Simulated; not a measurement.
# How long does PBE0 take for AlB6?

AlB6 has 7 atoms, and is taken here with a charge of −1 and with spin multiplicity 1. A run at the PBE0-D4/def2-TZVPD level (265 basis functions) finished in 7.0 s, on 2 threads of an AMD EPYC 7R13 (Zen 3). Every run below took under a minute.

Neighbour distances: Al–B 2.09 to 2.43 Å, B–B 1.57 to 1.81 Å. Single points, computed with an electronic-structure code. Settings: def2-TZVPD (265 functions); no search from other starts. Hardware for each run: 2 threads of an AMD EPYC 7R13 (Zen 3).
- PBE-D4 (started from an earlier run): 4.7 s; energy −391.07023 hartree, HOMO–LUMO gap 1.17 eV
- PBE0-D4: 7.0 s; energy −391.09911 hartree, HOMO–LUMO gap 2.49 eV
- r²SCAN0-D4 (started from an earlier run): 11 s; energy −391.27194 hartree, HOMO–LUMO gap 2.58 eV

No ratio to PBE-D4 is drawn for PBE0-D4 or r²SCAN0-D4, because of different settings or a start from an earlier run.

The PBE0-D4 run was launched with `dft run in.yaml --threads 2 --pin off --events-out ev --progress --plain --max-ram 32768MiB --backend cpu`.

Times are wall-clock times, each measured once on a host shared with other jobs, which makes it rough. The times of the program are those of a development build of December 2026. The results hold for the settings shown, and need not be converged.
